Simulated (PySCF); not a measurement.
What PBE and PBE0 cost for CH4AlClMgOS

CH4AlClMgOS has 10 atoms, and is taken here as neutral and with spin multiplicity 1. An NMR calculation at the PBE0/pcSseg-1 level (142 basis functions) needed 16 s in PySCF, on 1 thread of an Intel Xeon 6975P-C (Granite Rapids). Every run below took under a minute.

Neighbour distances include: Al–Cl 2.11 Å, Al–S 2.15 Å, Mg–S 2.30 Å, Mg–Al 3.23 Å. NMR calculations with field gradients, run with PySCF 2.14.0 (with in-house routines). Settings: density fitting. Each one ran with 1 thread of an Intel Xeon 6975P-C (Granite Rapids).

Method  Basis                     Mean C shielding (ppm)  Mean H shielding (ppm)  HOMO–LUMO gap (eV)  Wall time  Notes
PBE     cc-pVDZ (120 functions)   191.5                   31.27                   4.17                14 s       also a triplet excitation
PBE0    pcSseg-1 (142 functions)  186.4                   31.43                   6.27                16 s       also fields on a grid

No ratio is drawn from the two times, since the runs differ in settings.

Each time is the wall time of a single run on a shared host, where other jobs can slow it. Results belong to these settings; their convergence is not shown here.
